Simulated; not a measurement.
# How long does CCSD(T) take for HfSi2NH7OCl2?

HfSi2NH7OCl2 has 14 atoms, and is taken here as neutral and with spin multiplicity 1. A run at the CCSD(T)/def2-TZVPP level (384 basis functions) finished in 15 s, on one NVIDIA H100 GPU and 2 threads of an AMD EPYC 7R13 (Zen 3). Every run below took under a minute.

Neighbour distances include: Hf–Cl 2.36 Å, Hf–Si 3.10 to 3.38 Å, Hf–O 1.89 Å, Hf–N 2.03 Å. Single points, run with an electronic-structure code. Settings: core potential. Each one ran with one NVIDIA H100 GPU and 2 threads of an AMD EPYC 7R13 (Zen 3).

| Method | Basis | Energy (hartree) | Correlation energy (hartree) | HOMO–LUMO gap (eV) | Dipole (D) | Wall time | Notes |
| --- | --- | --- | --- | --- | --- | --- | --- |
| LDA | def2-TZVPP (384 functions) | −1675.58942 | – | 4.85 | – | 3.1 s |  |
| BLYP-D4 | def2-TZVPP (384 functions) | −1681.98355 | – | 5.00 | – | 3.6 s |  |
| B97M-V | def2-TZVPP (384 functions) | −1681.62272 | – | 5.63 | – | 5.5 s |  |
| r²SCAN-D4 | def2-TZVPP (384 functions) | −1681.87798 | – | 5.51 | 2.50 | 4.5 s | also forces |
| HSE06-D4 | def2-TZVPP (384 functions) | −1681.29230 | – | 6.36 | – | 3.1 s |  |
| PBE0-D4 | def2-TZVPP (384 functions) | −1681.32944 | – | 7.14 | – | 3.1 s |  |
| ωB97X-V | def2-TZVPP (384 functions) | −1681.73653 | – | 11.62 | – | 4.4 s |  |
| PBE-QIDH | def2-TZVPP (384 functions) | −1680.89252 | – | – | – | 4.2 s | 22 frozen orbitals |
| MP2 | def2-QZVPP (685 functions) | −1679.78226 | −1.54309 | – | – | 7.0 s | 22 frozen orbitals |
| RPA@PBE | def2-TZVPP (384 functions) | −1680.36028 | −2.28486 | – | – | 7.5 s | 22 frozen orbitals |
| CCSD(T) | def2-TZVPP (384 functions) | −1679.71650 | −1.52816 | – | – | 15 s | 22 frozen orbitals |

No ratio to LDA/def2-TZVPP is drawn for the higher levels, because of different settings or a GPU on a shared host.

The CCSD(T)/def2-TZVPP run was launched with `dft run in.yaml --threads 2 --pin off --events-out ev --progress --plain --max-ram 22528MiB --backend cuda --devices 0, --max-vram 18GiB`.

Each time is the wall time of a single run on a host shared with other jobs, which makes it rough. Other jobs may have used the GPU too. The times of the program are those of a development build of December 2026. Unless noted, its times include a search for a lower state from other starts. Results belong to these settings; their convergence is not shown here.
